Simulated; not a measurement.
# How long does CCSD(T) take for C2H7AlOS?

C2H7AlOS (SMILES C[CH2][Al]([OH])[SH]) has 12 atoms, and is taken here as neutral and with spin multiplicity 1. A run at the CCSD(T)/def2-TZVPP level (275 basis functions) took 3.9 s, on one NVIDIA H100 GPU and 2 threads of an AMD EPYC 7R13 (Zen 3). Every run below took under a minute.

Neighbour distances include: Al–S 2.20 Å, Al–O 1.69 Å, Al–C 1.95 Å, C–C 1.53 Å. Single points, run with an electronic-structure code.

| Method | Basis | Energy (hartree) | Correlation energy (hartree) | HOMO–LUMO gap (eV) | Dipole (D) | Wall time | Hardware | Notes |
| --- | --- | --- | --- | --- | --- | --- | --- | --- |
| BLYP-D4 | def2-TZVPP (275 functions) | −796.42721 | – | 5.24 | – | 2.7 s | 1 × NVIDIA H100 + 2 threads, AMD EPYC 7R13 (Zen 3) |  |
| revPBE-D4 | def2-TZVPP (275 functions) | −796.31606 | – | 5.46 | – | 2.6 s | 1 × NVIDIA H100 + 2 threads, AMD EPYC 7R13 (Zen 3) |  |
| B97M-V | def2-TZVPP (275 functions) | −796.29024 | – | 5.92 | – | 4.7 s | 1 × NVIDIA H100 + 2 threads, AMD EPYC 7R13 (Zen 3) |  |
| r²SCAN-D4 | def2-TZVPP (275 functions) | −796.33261 | – | 6.19 | 0.93 | 3.3 s | 1 × NVIDIA H100 + 2 threads, AMD EPYC 7R13 (Zen 3) | also forces |
| HSE06-D4 | def2-TZVPP (275 functions) | −796.02134 | – | 6.66 | – | 3.3 s | 1 × NVIDIA H100 + 2 threads, AMD EPYC 7R13 (Zen 3) |  |
| PBE0-D4 | def2-TZVPP (275 functions) | −796.04381 | – | 7.43 | – | 3.4 s | 1 × NVIDIA H100 + 2 threads, AMD EPYC 7R13 (Zen 3) |  |
| r²SCANh-D4 | def2-TZVPP (275 functions) | −796.32190 | – | 6.88 | – | 3.0 s | 1 × NVIDIA H100 + 2 threads, AMD EPYC 7R13 (Zen 3) |  |
| PBE-QIDH | def2-TZVPP (275 functions) | −795.84520 | – | – | – | 2.7 s | 1 × NVIDIA H100 + 2 threads, AMD EPYC 7R13 (Zen 3) | 13 frozen orbitals |
| MP2 | cc-pV(Q+d)Z (503 functions) | −795.26281 | −0.91479 | – | – | 2.8 s | 1 × NVIDIA H100 + 2 threads, AMD EPYC 7R13 (Zen 3) | 13 frozen orbitals |
| RPA@PBE | def2-TZVPP (275 functions) | −795.67877 | −1.40936 | – | – | 3.9 s | 1 × NVIDIA H100 + 2 threads, AMD EPYC 7R13 (Zen 3) | 13 frozen orbitals |
| CCSD(T) | cc-pV(D+d)Z (123 functions) | −795.00440 | −0.75200 | – | – | 15 s | 2 threads, AMD EPYC 7R13 (Zen 3) | 13 frozen orbitals |
| CCSD(T) | def2-TZVPP (275 functions) | −795.25899 | −0.93416 | – | – | 3.9 s | 1 × NVIDIA H100 + 2 threads, AMD EPYC 7R13 (Zen 3) | 13 frozen orbitals |

No ratio to BLYP-D4/def2-TZVPP is drawn for the higher levels, because of different hardware or settings or a GPU on a shared host.

The CCSD(T)/def2-TZVPP run was launched with `dft run in.yaml --threads 2 --pin off --events-out ev --progress --plain --max-ram 22528MiB --backend cuda --devices 0, --max-vram 18GiB`.

Each time is the wall time of a single run on a host shared with other jobs, which makes it rough. Other jobs may have used the GPU too. The times of the program are those of a development build of December 2026. Unless noted, its times include a search for a lower state from other starts. The results hold for the settings shown, and need not be converged.
